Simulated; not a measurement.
CoNH2: results and run times by method

CoNH2 has 4 atoms, and is taken here as neutral and with spin multiplicity 1. A run at the RPA@PBE/def2-TZVPP level (123 basis functions) finished in 29 s, on one NVIDIA H100 GPU and 2 threads of an AMD EPYC 7R13 (Zen 3).

Neighbour distances: Co–N 1.70 Å, N–H 1.01 Å. Single points, computed with an electronic-structure code. Settings: unrestricted.

Method    Basis                       Energy (hartree)  Correlation energy (hartree)  Wall time  Hardware                                            Notes
PBE       def2-SVP (55 functions)     −1438.12088       –                             60 s       1 thread, Arm Neoverse N1
r²SCAN    def2-SVP (55 functions)     −1438.37554       –                             1.8 min    1 thread, Arm Neoverse N1
HF        def2-SVP (55 functions)     −1436.68518       –                             28 s       1 thread, Arm Neoverse N1
HSE06     def2-SVP (55 functions)     −1438.10981       –                             56 s       1 thread, Arm Neoverse N1
PBE0      def2-SVP (55 functions)     −1438.11809       –                             54 s       1 thread, Arm Neoverse N1
ωB97M-V   def2-SVP (55 functions)     −1438.30789       –                             2.8 min    1 thread, Arm Neoverse N1
PBE-QIDH  def2-SVP (55 functions)     −1437.78276       –                             1.8 min    1 thread, Arm Neoverse N1                           10 frozen orbitals
RPA@PBE   def2-SVP (55 functions)     −1437.24318       −0.67696                      77 s       1 thread, Arm Neoverse N1                           10 frozen orbitals
RPA@PBE   def2-TZVPP (123 functions)  −1437.72575       −0.91791                      29 s       1 × NVIDIA H100 + 2 threads, AMD EPYC 7R13 (Zen 3)  10 frozen orbitals

No ratio to PBE/def2-SVP is drawn for the higher levels, because of different hardware or settings or searches for a lower state. ⟨S²⟩ of the unrestricted determinant reaches 1.94, against 0.00 for a pure spin state.

Another geometry was used too. Neighbour distances: Co–N 1.71 Å, N–H 1.02 to 1.09 Å. The geometry need not be a minimum. Single points, run with an electronic-structure code. Settings: def2-SVP (55 functions); unrestricted. Hardware for each run: 1 thread of an Arm Neoverse N1.

Method  Energy (hartree)  Correlation energy (hartree)  Wall time  Notes
PBE     −1438.11909       –                             51 s
MP2     −1437.14089       −0.45924                      24 s       6 frozen orbitals

No cost ratio is given, because of searches for a lower state. ⟨S²⟩ of the unrestricted determinant reaches 1.94, against 0.00 for a pure spin state.

The RPA@PBE/def2-TZVPP run was launched with:
    dft run in.yaml --threads 2 --pin off --events-out ev --progress --plain --max-ram 24576MiB --backend cuda --devices 0, --max-vram 18GiB

Times are wall-clock times, each measured once on a shared host, where other jobs can slow it. Other jobs may have used the GPU too. The times of the program are those of a development build of December 2026. Unless noted, its times include a search for a lower state from other starts. Results belong to these settings; their convergence is not shown here.
